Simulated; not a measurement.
# What PBE and PBE0 cost for Na2H2S2

Na2H2S2 has 6 atoms, and is taken here with a charge of −1 and with spin multiplicity 2. A run at the PBE0-D4/def2-TZVPD level (180 basis functions) took 6.5 s, on 4 threads of an Arm Neoverse V1, building on an earlier run. Every run below took under ten seconds.

Neighbour distances: Na–S 2.65 Å, Na–Na 3.21 Å, S–H 1.35 Å. Single points, run with an electronic-structure code. Settings: def2-TZVPD (180 functions); unrestricted; no search from other starts; started from an earlier run. Each one ran with 4 threads of an Arm Neoverse V1.

| Method | Energy (hartree) | Wall time |
| --- | --- | --- |
| PBE-D4 | −1121.77587 | 3.5 s |
| r²SCAN-D4 | −1122.23360 | 8.5 s |
| PBE0-D4 | −1121.86804 | 6.5 s |

No ratio to PBE-D4 is drawn for r²SCAN-D4 or PBE0-D4, because of a start from an earlier run. The highest filled level lies above zero in at least one run, where the extra charge is then held only by the finite basis.

The PBE0-D4 run was launched with `dft run in.yaml --threads 4 --pin off --events-out ev --progress --plain --max-ram 3916MiB`.

Each time is the wall time of a single run on a shared host, where other jobs can slow it. The times of the program are those of a development build of December 2026. The results hold for the settings shown, and need not be converged.
